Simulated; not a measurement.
# C2H5Ga at 11 levels of theory: results, times and hardware

C2H5Ga (SMILES [CH2]1[CH2][GaH]1) has 8 atoms, and is taken here as neutral and with spin multiplicity 1. A run at the CCSD(T)/def2-TZVPP level (180 basis functions) took 34 s, on 2 threads of an AMD EPYC 9B14.

Neighbour distances: Ga–C 1.94 Å, C–C 1.56 Å, Ga–H 1.53 Å, C–H 1.09 Å. Single points, run with an electronic-structure code. Each run used 2 threads of an AMD EPYC 9B14.

| Method | Basis | Energy (hartree) | Correlation energy (hartree) | HOMO–LUMO gap (eV) | Dipole (D) | Wall time | Notes |
| --- | --- | --- | --- | --- | --- | --- | --- |
| LDA | def2-TZVPP (180 functions) | −2000.23915 | – | 2.28 | – | 0.85 s |  |
| revPBE-D4 | def2-TZVPP (180 functions) | −2003.87657 | – | 2.44 | – | 1.4 s |  |
| B97M-V | def2-TZVPP (180 functions) | −2003.65633 | – | 2.62 | – | 5.5 s |  |
| r²SCAN-D4 | def2-TZVPP (180 functions) | −2003.96224 | – | 2.85 | 0.53 | 3.1 s | also forces |
| BHLYP-D4 | def2-TZVPP (180 functions) | −2003.94565 | – | 5.86 | – | 2.0 s |  |
| HSE06-D4 | def2-TZVPP (180 functions) | −2003.66811 | – | 3.45 | – | 2.4 s |  |
| PBE0-D4 | def2-TZVPP (180 functions) | −2003.67405 | – | 4.21 | – | 2.3 s |  |
| PBE-QIDH | def2-TZVPP (180 functions) | −2003.32007 | – | – | – | 3.3 s | 11 frozen orbitals |
| MP2 | def2-QZVPP (353 functions) | −2002.72424 | −0.84749 | – | – | 13 s | 11 frozen orbitals |
| RPA@PBE | def2-TZVPP (180 functions) | −2002.72675 | −0.94038 | – | – | 3.5 s | 11 frozen orbitals |
| CCSD(T) | def2-TZVPP (180 functions) | −2002.45678 | −0.62379 | – | – | 34 s | 11 frozen orbitals |

At the same numerical settings on the same kind of machine, PBE-QIDH/def2-TZVPP took about 2.5 times as long as revPBE-D4/def2-TZVPP, RPA@PBE/def2-TZVPP about 2.6 times and CCSD(T)/def2-TZVPP about 25 times. No ratio to revPBE-D4/def2-TZVPP is drawn for r²SCAN-D4/def2-TZVPP or MP2/def2-QZVPP, since the runs differ in settings.

The CCSD(T)/def2-TZVPP run was launched with `dft run in.yaml --threads 2 --pin off --events-out ev --progress --plain --max-ram 4352MiB`.

Each time is the wall time of a single run on a host shared with other jobs, which makes it rough. The times of the program are those of a development build of December 2026. Unless noted, its times include a search for a lower state from other starts. The results hold for the settings shown, and need not be converged.
